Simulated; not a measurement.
Timings for Ag3H4: PBE, CCSD(T) and more

Ag3H4 has 7 atoms, and is taken here with a charge of −1 and with spin multiplicity 1. A run at the CCSD(T)/def2-TZVPD level (156 basis functions) needed 2.3 min, on 4 threads of an Arm Neoverse V2, building on an earlier run. Every run below took under five minutes.

Neighbour distances: Ag–Ag 2.86 Å, Ag–H 1.64 to 1.82 Å. Single points, run with an electronic-structure code. Settings: def2-TZVPD (156 functions); no search from other starts; core potential; started from an earlier run. Each one ran with 4 threads of an Arm Neoverse V2.

Method     Energy (hartree)  Correlation energy (hartree)  HOMO–LUMO gap (eV)  Wall time  Notes
PBE-D4     −443.50001        –                             3.59                1.8 s      also forces
r²SCAN-D4  −443.61439        –                             3.99                3.6 s
B3LYP-D4   −443.63934        –                             4.86                1.9 s
HSE06-D4   −443.42649        –                             4.45                2.1 s
PBE0-D4    −443.43113        –                             5.19                2.4 s
CCSD(T)    −442.20043        −1.54430                      –                   2.3 min    no frozen orbitals

No ratio to PBE-D4 is drawn for the higher levels, since the runs differ in settings.

The CCSD(T) run was launched with:
    dft run in.yaml --threads 4 --pin off --events-out ev --progress --plain --max-ram 3916MiB

Each time is the wall time of a single run on a host shared with other jobs, which makes it rough. The program was a development build of December 2026, and later builds may differ in speed. The results hold for the settings shown, and need not be converged.
